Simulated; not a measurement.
Timings for GaSi2H6I: HF and r²SCAN

GaSi2H6I has 10 atoms, and is taken here as neutral and with spin multiplicity 1. A run at the r²SCAN-D4/def2-SVP level (124 basis functions) finished in 4.2 s, on 2 threads of an Arm Neoverse V1. Every run below took under ten seconds.

Neighbour distances: Ga–I 2.74 Å, Ga–Si 2.71 Å, Si–Si 2.35 Å, Si–H 1.46 to 1.50 Å. No bond of normal length joins GaSi2H4I, H and H, which come within 0.82 Å. Single points, computed with an electronic-structure code. Hardware for each run: 2 threads of an Arm Neoverse V1.

Method     Basis                     Energy (hartree)  Wall time  Notes
r²SCAN-D4  def2-SVP (124 functions)  −2804.73899       4.2 s      no search from other starts; core potential
HF         STO-3G (69 functions)     −9326.15929       6.6 s

No cost ratio is given, since the runs differ in settings.

The r²SCAN-D4/def2-SVP run was launched with:
    dft run input.yaml --threads 2 --pin off --max-ram 4350MiB --events-out events.jsonl --progress --plain --runs-dir runs

Times are wall-clock times, each measured once on a host shared with other jobs, which makes it rough. The times of the program are those of a development build of December 2026. Unless noted, its times include a search for a lower state from other starts. The results hold for the settings shown, and need not be converged.
